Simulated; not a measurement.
# What r²SCAN and CCSD(T) cost for C8H10

C8H10 (SMILES C=CC1=C(C)C=CC1) has 18 atoms, and is taken here as neutral and with spin multiplicity 1. A run at the CCSD(T)/def2-SVP level (162 basis functions) finished in 2.4 min, on 2 threads of an Arm Neoverse V1. Every run below took under five minutes.

Neighbour distances: C–C 1.35 to 1.51 Å, C–H 1.09 to 1.11 Å. Single points, run with an electronic-structure code. Each run used 2 threads of an Arm Neoverse V1.
- MP2 (def2-TZVPP, 388 functions; 8 frozen orbitals): 37 s; energy −310.12759 hartree, correlation energy −1.29908 hartree
- CCSD(T) (def2-SVP, 162 functions; 8 frozen orbitals): 2.4 min; energy −309.68289 hartree, correlation energy −1.18856 hartree

No cost ratio is given, since the runs differ in settings.

Another geometry was used too. Neighbour distances: C–C 1.33 to 1.50 Å, C–H 1.07 to 1.09 Å. Single point, run with an electronic-structure code. Settings: def2-SVP (162 functions); no search from other starts. r²SCAN-D4 took 5.4 s on 2 threads of an Arm Neoverse V1. Result: energy −310.40865 hartree, HOMO–LUMO gap 3.19 eV.

The CCSD(T)/def2-SVP run was launched with `dft run input.yaml --threads 2 --pin off --max-ram 5220MiB --events-out events.jsonl --progress --plain --runs-dir runs`.

Each time is the wall time of a single run on a shared host, where other jobs can slow it. The times of the program are those of a development build of December 2026. Unless noted, its times include a search for a lower state from other starts. The results hold for the settings shown, and need not be converged.
